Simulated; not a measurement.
Ta7: results and run times by method

Ta7 has 7 atoms, and is taken here with a charge of +1 and with spin multiplicity 1. A run at the RPA@PBE/def2-TZVP level (280 basis functions) took 37 s, on 4 threads of an AMD EPYC 9R45 (Zen 5), building on an earlier run. Every run below took under five minutes.

Neighbour distances: Ta–Ta 2.52 to 4.21 Å. Single points, computed with an electronic-structure code. Settings: def2-TZVP (280 functions); no search from other starts; core potential; started from an earlier run. Each run used 4 threads of an AMD EPYC 9R45 (Zen 5).

Method     Energy (hartree)  Correlation energy (hartree)  HOMO–LUMO gap (eV)  Wall time  Notes
PBE-D4     −399.13256        –                             0.22                4.1 s
r²SCAN-D4  −399.00822        –                             0.34                8.0 s
HSE06-D4   −398.71502        –                             0.80                10 s       also forces
PBE0-D4    −398.71138        –                             1.51                7.0 s
ωB97M-V    −398.02877        –                             4.86                90 s
MP2        −397.19836        −3.19505                      –                   36 s       no frozen orbitals
RPA@PBE    −397.48438        −3.64068                      –                   37 s       no frozen orbitals

No ratio to PBE-D4 is drawn for the higher levels, because of different settings or a start from an earlier run.

The RPA@PBE run was launched with:
    dft run in.yaml --threads 4 --pin off --events-out ev --progress --plain --max-ram 4787MiB

Each time is the wall time of a single run on a shared host, where other jobs can slow it. The times of the program are those of a development build of December 2026. The results hold for the settings shown, and need not be converged.
